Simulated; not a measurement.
What PBE and CCSD(T) cost for CH7GaGeO

CH7GaGeO has 11 atoms, and is taken here as neutral and with spin multiplicity 1. A run at the CCSD(T)/def2-TZVPP level (256 basis functions) took 5.6 min, on 4 threads of an Arm Neoverse V1. Every run below took under ten minutes.

Neighbour distances include: Ge–O 1.78 Å, Ge–C 1.95 Å, Ge–H 1.53 to 1.54 Å, Ga–H 1.69 Å. No bond of normal length joins CH6GeO and GaH, which come within 2.34 Å. Single points, computed with an electronic-structure code. Each run used 4 threads of an Arm Neoverse V1.

Method     Basis                       Energy (hartree)  Correlation energy (hartree)  HOMO–LUMO gap (eV)  Dipole (D)  Wall time  Notes
PBE-D4     def2-TZVPP (256 functions)  −4118.68663       –                             2.51                1.26        3.0 s      also forces
r²SCAN-D4  def2-TZVPP (256 functions)  −4119.34585       –                             2.92                1.29        6.5 s      also forces
PBE0-D4    def2-TZVPP (256 functions)  −4118.78809       –                             4.23                –           4.2 s
ωB97M-V    def2-TZVPP (256 functions)  −4119.15360       –                             8.01                1.45        16 s       also forces
ωB97X-V    def2-TZVPP (256 functions)  −4119.02604       –                             8.30                –           11 s
B2PLYP     def2-TZVPP (256 functions)  −4118.60939       –                             –                   –           7.5 s      20 frozen orbitals
MP2        def2-QZVPP (502 functions)  −4116.99585       −1.44373                      –                   –           46 s       20 frozen orbitals
CCSD(T)    def2-TZVPP (256 functions)  −4116.42962       −0.96572                      –                   –           5.6 min    20 frozen orbitals

With matching settings and hardware, r²SCAN-D4/def2-TZVPP took about 2.2 times as long as PBE-D4/def2-TZVPP, and ωB97M-V/def2-TZVPP about 5.2 times. No ratio to PBE-D4/def2-TZVPP is drawn for the other higher levels, since the runs differ in settings.

The CCSD(T)/def2-TZVPP run was launched with:
    dft run in.yaml --threads 4 --pin off --events-out ev --progress --plain --max-ram 10444MiB

Each time is the wall time of a single run on a shared host, where other jobs can slow it. The times of the program are those of a development build of December 2026. Unless noted, its times include a search for a lower state from other starts. Results belong to these settings; their convergence is not shown here.
